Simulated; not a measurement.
# C5H5BN2 at 2 levels of theory: results, times and hardware

C5H5BN2 (SMILES Bc1cncn1C#C) has 13 atoms, and is taken here as neutral and with spin multiplicity 1. A run at the r²SCAN-D4/def2-SVP level (137 basis functions) finished in 1.9 s, on 2 threads of an Intel Xeon 6975P-C (Granite Rapids). Every run below took under ten seconds.

Neighbour distances include: C–N 1.31 to 1.39 Å, C–C 1.20 to 1.39 Å, B–C 1.52 Å, C–H 1.05 to 1.07 Å. Single points, computed with an electronic-structure code. Each run used 2 threads of an Intel Xeon 6975P-C (Granite Rapids).
- r²SCAN-D4 (def2-SVP, 137 functions; no search from other starts): 1.9 s; energy −327.35598 hartree, HOMO–LUMO gap 3.87 eV
- HF (STO-3G, 45 functions): 0.26 s; energy −321.66089 hartree

No cost ratio is given, since the runs differ in settings.

The r²SCAN-D4/def2-SVP run was launched with `dft run input.yaml --threads 2 --pin off --max-ram 5220MiB --events-out events.jsonl --progress --plain --runs-dir runs`.

Each time is the wall time of a single run on a host shared with other jobs, which makes it rough. The program was a development build of December 2026, and later builds may differ in speed. Unless noted, its times include a search for a lower state from other starts. Results belong to these settings; their convergence is not shown here.
